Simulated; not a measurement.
# Timings for CH5ClGeSi: HF and r²SCAN

CH5ClGeSi has 9 atoms, and is taken here as neutral and with spin multiplicity 1. A run at the r²SCAN-D4/def2-SVP level (107 basis functions) needed 1.2 s, on 2 threads of an Intel Xeon 6975P-C (Granite Rapids).

Neighbour distances include: Ge–Cl 2.19 Å, Ge–C 1.98 Å, Si–C 1.77 Å, Si–H 1.46 Å. No bond of normal length joins CH3ClGeSi, H and H, which come within 0.79 Å. Single points, run with an electronic-structure code. Each run used 2 threads of an Intel Xeon 6975P-C (Granite Rapids).

| Method | Basis | Energy (hartree) | HOMO–LUMO gap (eV) | Wall time | Notes |
| --- | --- | --- | --- | --- | --- |
| r²SCAN-D4 | def2-SVP (107 functions) | −2867.14107 | 2.52 | 1.2 s | no search from other starts |
| HF | STO-3G (46 functions) | −2832.13446 | – | 0.20 s |  |

No cost ratio is given, since the runs differ in settings.

The r²SCAN-D4/def2-SVP run was launched with `dft run input.yaml --threads 2 --pin off --max-ram 4350MiB --events-out events.jsonl --progress --plain --runs-dir runs`.

Each time is the wall time of a single run on a shared host, where other jobs can slow it. The program was a development build of December 2026, and later builds may differ in speed. Unless noted, its times include a search for a lower state from other starts. Results belong to these settings; their convergence is not shown here.
